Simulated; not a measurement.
# Timings for WS4: PBE, PBE0 and more

WS4 has 5 atoms, and is taken here with a charge of −2 and with spin multiplicity 3, which need not be its ground state. A run at the PBE0-D4/def2-TZVPD level (227 basis functions) took 52 s, on 2 threads of an Intel Xeon Platinum 8375C (Ice Lake).

Neighbour distances: W–S 2.22 Å. Single points, computed with an electronic-structure code. Settings: def2-TZVPD (227 functions); unrestricted; no search from other starts; core potential. Each run used 2 threads of an Intel Xeon Platinum 8375C (Ice Lake).

| Method | Energy (hartree) | Wall time | Notes |
| --- | --- | --- | --- |
| PBE-D4 | −1659.48855 | 28 s | started from an earlier run |
| r²SCAN-D4 | −1660.04045 | 52 s | started from an earlier run |
| PBE0-D4 | −1659.53527 | 52 s |  |

No ratio to PBE-D4 is drawn for r²SCAN-D4 or PBE0-D4, because of different settings or a start from an earlier run. The highest filled level lies above zero in at least one run, where the extra charge is then held only by the finite basis.

The PBE0-D4 run was launched with `dft run in.yaml --threads 2 --pin off --events-out ev --progress --plain --max-ram 4352MiB`.

Each time is the wall time of a single run on a host shared with other jobs, which makes it rough. The times of the program are those of a development build of December 2026. Results belong to these settings; their convergence is not shown here.
